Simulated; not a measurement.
# CrZnF6 at 2 levels of theory: results, times and hardware

The system is a crystal of composition CrZnF6. A relaxation of cell and atoms at the r²SCAN level (8 atoms, 5×5×5 k mesh) took 1.7 min, on 1 thread of an Arm Neoverse V2.

Starting cell: 8 atoms, space group R-3, edges of 4.951, 4.951 and 5.385 Å, angles of 117.4°, 117.4° and 60°, 12.11 Å³ per atom. Relaxation of cell and atoms, run with an electronic-structure code. Settings: plane waves to 500 eV with PAW; a 5×5×5 k mesh; no spin polarisation. r²SCAN took 1.7 min on 1 thread of an Arm Neoverse V2. Result: relaxed volume 11.83 Å³/atom, no gap.

Another cell: 8 atoms, space group R-3, edges of 4.928, 4.928 and 5.289 Å, angles of 62.2°, 62.2° and 60°, 11.72 Å³ per atom. Single point with forces, stress, Bader charges, populations and fields on a grid, run with an electronic-structure code. Settings: plane waves to 420 eV with PAW; a 6×6×6 k mesh; spin-polarised. PBE took 81 s on 2 threads of an Arm Neoverse N1. Result: gap 0.06 eV, pressure 5.0 GPa, largest force 0.104 eV/Å, net moment 2.00 μB.

The r²SCAN run was launched with `dft run input.yaml --threads 1 --pin off --max-ram 2560MiB --backend cpu --events-out ev --progress --plain --runs-dir out`.

Times are wall-clock times, each measured once on a shared host, where other jobs can slow it. The program was a development build of December 2026, and later builds may differ in speed. With spin, its times can include a search for a lower state. Gaps are read on the k mesh, which can miss the band edges. The results hold for the settings shown, and need not be converged.
